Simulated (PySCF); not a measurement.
TmNH3F3: results and run times by method

TmNH3F3 has 8 atoms, and is taken here with a charge of −1 and with spin multiplicity 1. A run at the TPSS level (102 basis functions) took 9.2 s in PySCF, on 2 threads of an Arm Neoverse V1, building on an earlier run. Every run below took under ten seconds.

Neighbour distances: Tm–F 2.18 Å, Tm–N 2.65 Å, N–H 1.02 Å. Single points with forces, run with PySCF 2.14.0. Settings: Tm lcecp-0-SVP with ECP59, F def2-SVP, N def2-SVP, H def2-SVP (102 functions); density fitting; 13 f electrons in the core, outside the multiplicity; started from an earlier run. Hardware for each run: 2 threads of an Arm Neoverse V1.

Method  Energy (hartree)  HOMO–LUMO gap (eV)  Wall time
PBE     −388.19087        3.74                6.1 s
TPSS    −388.56101        4.03                9.2 s

No ratio is drawn from the two times, because of a start from an earlier run.

The TPSS run was launched with:
    OMP_NUM_THREADS=2 python run.py

Times are wall-clock times, each measured once on a host shared with other jobs, which makes it rough. Results belong to these settings; their convergence is not shown here.
